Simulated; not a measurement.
# What LDA and CCSD(T) cost for CH4B2S

CH4B2S has 8 atoms, and is taken here as neutral and with spin multiplicity 1. A run at the CCSD(T)/def2-TZVPP level (191 basis functions) finished in 44 s, on 2 threads of an Arm Neoverse V1. Every run below took under a minute.

Neighbour distances include: C–S 1.85 Å, B–S 1.82 to 2.12 Å, B–C 1.57 Å, B–B 1.63 Å. Single points, computed with an electronic-structure code. Each one ran with 2 threads of an Arm Neoverse V1.

| Method | Basis | Energy (hartree) | Correlation energy (hartree) | HOMO–LUMO gap (eV) | Dipole (D) | Wall time | Notes |
| --- | --- | --- | --- | --- | --- | --- | --- |
| LDA | def2-TZVPP (191 functions) | −486.10150 | – | 3.52 | – | 1.3 s |  |
| BLYP-D4 | def2-TZVPP (191 functions) | −488.37885 | – | 3.69 | – | 2.4 s |  |
| B97M-V | def2-TZVPP (191 functions) | −488.34737 | – | 4.17 | – | 9.5 s |  |
| r²SCAN-D4 | def2-TZVPP (191 functions) | −488.33470 | – | 4.12 | 1.11 | 5.5 s | also forces |
| HSE06-D4 | def2-TZVPP (191 functions) | −488.15179 | – | 4.96 | – | 3.1 s |  |
| LC-ωPBE | def2-TZVPP (191 functions) | −488.22986 | – | 10.63 | – | 2.9 s |  |
| PBE0-D4 | def2-TZVPP (191 functions) | −488.16577 | – | 5.74 | – | 2.8 s |  |
| PBE-QIDH | def2-TZVPP (191 functions) | −488.05798 | – | – | – | 5.5 s | 8 frozen orbitals |
| MP2 | def2-QZVPP (361 functions) | −487.70117 | −0.58171 | – | – | 17 s | 8 frozen orbitals |
| RPA@PBE | def2-TZVPP (191 functions) | −488.00042 | −0.93725 | – | – | 4.5 s | 8 frozen orbitals |
| CCSD(T) | def2-TZVPP (191 functions) | −487.71585 | −0.61141 | – | – | 44 s | 8 frozen orbitals |

At the same numerical settings on the same kind of machine, PBE-QIDH/def2-TZVPP took about 4.2 times as long as LDA/def2-TZVPP, RPA@PBE/def2-TZVPP about 3.4 times and CCSD(T)/def2-TZVPP about 34 times. No ratio to LDA/def2-TZVPP is drawn for r²SCAN-D4/def2-TZVPP or MP2/def2-QZVPP, since the runs differ in settings.

The CCSD(T)/def2-TZVPP run was launched with `dft run in.yaml --threads 2 --pin off --events-out ev --progress --plain --max-ram 4352MiB`.

Each time is the wall time of a single run on a shared host, where other jobs can slow it. The times of the program are those of a development build of December 2026. Unless noted, its times include a search for a lower state from other starts. The results hold for the settings shown, and need not be converged.
